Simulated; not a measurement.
# The cost of calculations on BSiH5OF

BSiH5OF (SMILES OB[F+][SiH3]) has 9 atoms, and is taken here with a charge of +1 and with spin multiplicity 1. A run at the r²SCAN-D4/def2-SVP level (85 basis functions) finished in 0.89 s, on 2 threads of an Intel Xeon 6975P-C (Granite Rapids).

Neighbour distances include: Si–F 1.92 Å, B–F 1.44 Å, B–O 1.27 Å, Si–H 1.45 Å. Single points, computed with an electronic-structure code. Hardware for each run: 2 threads of an Intel Xeon 6975P-C (Granite Rapids).

| Method | Basis | Energy (hartree) | HOMO–LUMO gap (eV) | Wall time | Notes |
| --- | --- | --- | --- | --- | --- |
| r²SCAN-D4 | def2-SVP (85 functions) | −491.83460 | 6.87 | 0.89 s | no search from other starts |
| HF | STO-3G (29 functions) | −484.68577 | – | 0.10 s |  |

No cost ratio is given, since the runs differ in settings.

The r²SCAN-D4/def2-SVP run was launched with `dft run input.yaml --threads 2 --pin off --max-ram 4350MiB --events-out events.jsonl --progress --plain --runs-dir runs`.

Times are wall-clock times, each measured once on a host shared with other jobs, which makes it rough. The program was a development build of December 2026, and later builds may differ in speed. Unless noted, its times include a search for a lower state from other starts. The results hold for the settings shown, and need not be converged.
